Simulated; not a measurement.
# BaTe3: results and run times by method

The system is a crystal of composition BaTe3. A relaxation of cell and atoms at the r²SCAN+rVV10 level (8 atoms, 4×4×4 k mesh) took 98 s, on 4 threads of an Arm Neoverse N1. Every run below took under five minutes.

Starting cell: 8 atoms, space group R-3c, edges of 6.311 Å, angles of 86.6°, 31.27 Å³ per atom. Relaxation of cell and atoms, run with an electronic-structure code. Further output: fields on a grid. Settings: plane waves to 500 eV with PAW; a 4×4×4 k mesh; no spin polarisation. r²SCAN+rVV10 took 98 s on 4 threads of an Arm Neoverse N1. Result: relaxed volume 32.77 Å³/atom, no gap.

Starting cell: 8 atoms, space group P1, edges of 6.344, 6.346 and 6.293 Å, angles of 85.6°, 88° and 86.9°, 31.52 Å³ per atom. Relaxation of cell and atoms, computed with an electronic-structure code. Settings: plane waves to 420 eV with PAW; a 4×4×4 k mesh; no spin polarisation. PBEsol took 4.5 min on 4 threads of an Arm Neoverse N1. Result: relaxed volume 31.41 Å³/atom, no gap.

The r²SCAN+rVV10 run was launched with `dft run input.yaml --threads 4 --pin off --max-ram 4608MiB --backend cpu --events-out ev --progress --plain --runs-dir out`.

Times are wall-clock times, each measured once on a shared host, where other jobs can slow it. The times of the program are those of a development build of December 2026. Results belong to these settings; their convergence is not shown here.
